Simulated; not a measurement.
# AlSiNH3F at 2 levels of theory: results, times and hardware

AlSiNH3F (SMILES [F][AlH][N]=[SiH2]) has 7 atoms, and is taken here as neutral and with spin multiplicity 1. A run at the r²SCAN-D4/def2-SVP level (79 basis functions) took 3.9 s, on 1 thread of an AMD EPYC (Zen 3).

Neighbour distances include: Al–F 1.65 Å, Si–N 1.62 Å, Al–N 1.78 Å, Si–H 1.46 Å. Single points, run with an electronic-structure code. Hardware for each run: 1 thread of an AMD EPYC (Zen 3).
- r²SCAN-D4 (def2-SVP, 79 functions; no search from other starts): 3.9 s; energy −687.96829 hartree, HOMO–LUMO gap 3.19 eV
- HF (STO-3G, 31 functions): 0.45 s; energy −678.11010 hartree

No ratio is drawn from the two times, since the runs differ in settings.

The r²SCAN-D4/def2-SVP run was launched with `dft run input.yaml --threads 1 --pin off --max-ram 2610MiB --events-out events.jsonl --progress --plain --runs-dir runs`.

Each time is the wall time of a single run on a host shared with other jobs, which makes it rough. The times of the program are those of a development build of December 2026. Unless noted, its times include a search for a lower state from other starts. Results belong to these settings; their convergence is not shown here.
